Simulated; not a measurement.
# How long does PBE0 take for ZrHOCl3?

ZrHOCl3 has 6 atoms, and is taken here with a charge of −1 and with spin multiplicity 2. A run at the PBE0-D4/def2-TZVPD level (227 basis functions) took 26 s, on 4 threads of an Arm Neoverse V1, building on an earlier run.

Neighbour distances: Zr–Cl 2.35 Å, Zr–O 1.89 Å, O–H 0.97 Å. Single points, run with an electronic-structure code. Settings: def2-TZVPD (227 functions); unrestricted; no search from other starts; core potential; started from an earlier run. Hardware for each run: 4 threads of an Arm Neoverse V1.
- PBE-D4: 18 s; energy −1503.26869 hartree
- r²SCAN-D4: 34 s; energy −1503.79143 hartree
- PBE0-D4: 26 s; energy −1503.35234 hartree

No ratio to PBE-D4 is drawn for r²SCAN-D4 or PBE0-D4, because of a start from an earlier run. The highest filled level lies above zero in at least one run, where the extra charge is then held only by the finite basis.

The PBE0-D4 run was launched with `dft run in.yaml --threads 4 --pin off --events-out ev --progress --plain --max-ram 3916MiB`.

Times are wall-clock times, each measured once on a shared host, where other jobs can slow it. The times of the program are those of a development build of December 2026. The results hold for the settings shown, and need not be converged.
